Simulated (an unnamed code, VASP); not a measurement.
# Li2WO4: results by method

The system is a crystal of composition Li2WO4. A relaxation of cell and atoms at the r²SCAN+rVV10 level (7 atoms, 8×8×8 k mesh) needed 35 s in the unnamed code, on 4 threads of an Arm Neoverse V1.

Starting cell: 7 atoms, space group I4/mmm, edges of 6.181 Å, angles of 143.8°, 143.8° and 52.2°, 11.72 Å³ per atom. Relaxation of cell and atoms, run with the unnamed code. Settings: plane waves to 500 eV with PAW; an 8×8×8 k mesh; no spin polarisation. r²SCAN+rVV10 took 35 s on 4 threads of an Arm Neoverse V1. Result: relaxed volume 11.63 Å³/atom, gap 0.51 eV.

The cell is the same as at the start above. Single point with forces and stress, computed with VASP 6.6.1. Settings: plane waves to 750 eV with PAW (Li_sv, O, W_sv); an 8×8×8 k mesh; no spin polarisation; PBEsol. Result: gap 0.10 eV, pressure 1.1 GPa, largest force 0.219 eV/Å.

The r²SCAN+rVV10 run was launched with `dft run input.yaml --threads 4 --pin off --max-ram 4608MiB --backend cpu --events-out ev --progress --plain --runs-dir out`.

Each time is the wall time of a single run on a host shared with other jobs, which makes it rough. The times of the unnamed code are those of a development build of December 2026. Gaps are read on the k mesh, which can miss the band edges. Results belong to these settings; their convergence is not shown here.
